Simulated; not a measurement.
# BNH4BrCl: results and run times by method

BNH4BrCl has 8 atoms, and is taken here as neutral and with spin multiplicity 1. A geometry optimisation at the PBE0/def2-SVP level (98 basis functions) finished in 25 s, on 2 threads of an Arm Neoverse V2. Every run below took under a minute.

Neighbour distances at the start include: B–Br 2.01 Å, B–N 1.38 Å, Cl–H 1.33 Å, N–H 1.01 Å. No bond of normal length joins BNH3Br and HCl, which come within 2.75 Å. Geometry optimisation, computed with an electronic-structure code. Settings: def2-SVP (98 functions). PBE0 took 25 s on 2 threads of an Arm Neoverse V2. Result: energy −3115.38243 hartree, dipole 3.16 D.

Neighbour distances at the start include: B–Br 2.02 Å, B–N 1.39 Å, Cl–H 1.34 Å, N–H 1.02 Å. No bond of normal length joins BNH3Br and HCl, which come within 2.75 Å. Geometry optimisation, computed with an electronic-structure code. Settings: def2-SVP (98 functions). revPBE-D4 took 16 s on 2 threads of an Arm Neoverse V2. Result: energy −3115.61530 hartree, dipole 3.03 D.

The PBE0 run was launched with `dft run input.yaml --threads 2 --pin off --max-ram 3072MiB --backend cpu --events-out ev --progress --plain --runs-dir out`.

Each time is the wall time of a single run on a host shared with other jobs, which makes it rough. The program was a development build of December 2026, and later builds may differ in speed. Unless noted, its times include a search for a lower state from other starts. The results hold for the settings shown, and need not be converged.
